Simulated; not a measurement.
How long does CCSD(T) take for C3H11BSi?

C3H11BSi (SMILES B[Si](C)(C)C) has 16 atoms, and is taken here as neutral and with spin multiplicity 1. A run at the CCSD(T)/def2-TZVPP level (320 basis functions) needed 22 min, on 4 threads of an Arm Neoverse V1.

Neighbour distances: Si–C 1.88 to 1.89 Å, B–Si 2.01 Å, C–H 1.09 Å, B–H 1.20 Å. Single points, run with an electronic-structure code. Hardware for each run: 4 threads of an Arm Neoverse V1.

Method     Basis                       Energy (hartree)  Correlation energy (hartree)  HOMO–LUMO gap (eV)  Dipole (D)  Wall time  Notes
LDA        def2-TZVPP (320 functions)  −432.70177        –                             3.03                –           2.0 s
BLYP-D4    def2-TZVPP (320 functions)  −435.25743        –                             3.32                –           3.9 s
B97M-V     def2-TZVPP (320 functions)  −435.27959        –                             3.76                –           14 s
r²SCAN-D4  def2-TZVPP (320 functions)  −435.21533        –                             3.84                0.61        7.0 s      also forces
HSE06-D4   def2-TZVPP (320 functions)  −435.01529        –                             4.68                –           5.5 s
LC-ωPBE    def2-TZVPP (320 functions)  −435.15519        –                             10.50               –           4.0 s
PBE0-D4    def2-TZVPP (320 functions)  −435.03296        –                             5.47                –           4.7 s
PBE-QIDH   def2-TZVPP (320 functions)  −434.91979        –                             –                   –           9.5 s      9 frozen orbitals
MP2        def2-QZVPP (628 functions)  −434.51318        −0.81155                      –                   –           47 s       9 frozen orbitals
RPA@PBE    def2-TZVPP (320 functions)  −434.99549        −1.36103                      –                   –           9.0 s      9 frozen orbitals
CCSD(T)    def2-TZVPP (320 functions)  −434.54983        −0.86414                      –                   –           22 min     9 frozen orbitals

At the same numerical settings on the same kind of machine, PBE-QIDH/def2-TZVPP took about 4.7 times as long as LDA/def2-TZVPP, RPA@PBE/def2-TZVPP about 4.5 times and CCSD(T)/def2-TZVPP about 660 times. No ratio to LDA/def2-TZVPP is drawn for r²SCAN-D4/def2-TZVPP or MP2/def2-QZVPP, since the runs differ in settings.

The CCSD(T)/def2-TZVPP run was launched with:
    dft run in.yaml --threads 4 --pin off --events-out ev --progress --plain --max-ram 10444MiB

Times are wall-clock times, each measured once on a shared host, where other jobs can slow it. The times of the program are those of a development build of December 2026. Unless noted, its times include a search for a lower state from other starts. Results belong to these settings; their convergence is not shown here.
